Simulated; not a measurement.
# C2H8O at 2 levels of theory: results, times and hardware

C2H8O has 11 atoms, and is taken here as neutral and with spin multiplicity 1. A geometry optimisation at the PBE0/6-31G* level (61 basis functions) needed 27 s, on 1 thread of an Arm Neoverse V2. Every run below took under a minute.

Neighbour distances at the start: C–O 1.40 Å, C–H 1.09 to 1.10 Å. No bond of normal length joins C2H6O, H and H, which come within 0.78 Å. Geometry optimisations, run with an electronic-structure code.
- PBE-D4 (def2-SVP, 82 functions): 15 s on 4 threads of an Intel Xeon Platinum 8259CL (Cascade Lake); energy −155.87637 hartree, dipole 1.50 D
- PBE0 (6-31G*, 61 functions; no search from other starts): 27 s on 1 thread of an Arm Neoverse V2; energy −156.00436 hartree, dipole 1.51 D

No ratio is drawn from the two times, since the runs differ in hardware and settings.

The PBE0/6-31G* run was launched with `dft run input.yaml --threads 1 --pin off --max-ram 2048MiB --backend cpu --events-out ev --progress --plain --runs-dir out`.

Each time is the wall time of a single run on a shared host, where other jobs can slow it. The times of the program are those of a development build of December 2026. Unless noted, its times include a search for a lower state from other starts. The results hold for the settings shown, and need not be converged.
